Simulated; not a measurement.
# How long does HSE06 take for HfTiO4?

The system is a crystal of composition HfTiO4. A run at the HSE06 level (12 atoms, 4×4×2 k mesh) finished in 1.9 min, on one NVIDIA H100 GPU and 2 threads of an AMD EPYC 7R13 (Zen 3). Every run below took under five minutes.

Cell: 12 atoms, space group P2_1/m, edges of 5.289, 3.386 and 7.387 Å, angles of 90°, 76.7° and 90°, 10.73 Å³ per atom. Single points with forces, stress and bands on a path, run with an electronic-structure code. Settings: no spin polarisation. Hardware for each run: one NVIDIA H100 GPU and 2 threads of an AMD EPYC 7R13 (Zen 3).
- PBE (plane waves to 420 eV with PAW; 6×8×4 mesh; also fields on a grid): 11 s; gap 2.91 eV, pressure 5.6 GPa, largest force 0.175 eV/Å
- r²SCAN (plane waves to 500 eV with PAW; 6×8×4 mesh; also fields on a grid): 43 s; gap 3.29 eV, pressure 0.0 GPa, largest force 0.003 eV/Å
- HSE06 (plane waves to 420 eV with PAW; 4×4×2 mesh): 1.9 min; gap 4.56 eV, pressure −1.4 GPa, largest force 0.209 eV/Å
- PBE0 (plane waves to 420 eV with PAW; 4×4×2 mesh): 71 s; gap 5.33 eV, pressure −1.4 GPa, largest force 0.213 eV/Å

No ratio to PBE is drawn for r²SCAN, HSE06 or PBE0, since the runs differ in settings.

Starting cell: 12 atoms, space group P2_1/m, edges of 5.353, 3.435 and 7.425 Å, angles of 90°, 76.6° and 90°, 11.07 Å³ per atom. Relaxation of cell and atoms, computed with an electronic-structure code. Settings: plane waves to 500 eV with PAW; a 4×6×4 k mesh; no spin polarisation. r²SCAN took 61 s on one NVIDIA H100 GPU and 2 threads of an AMD EPYC 7R13 (Zen 3). Result: relaxed volume 10.73 Å³/atom, gap 3.29 eV.

Each time is the wall time of a single run on a host shared with other jobs, which makes it rough. Other jobs may have used the GPU too. The program was a development build of December 2026, and later builds may differ in speed. Gaps are read on the k mesh, which can miss the band edges. Results belong to these settings; their convergence is not shown here.
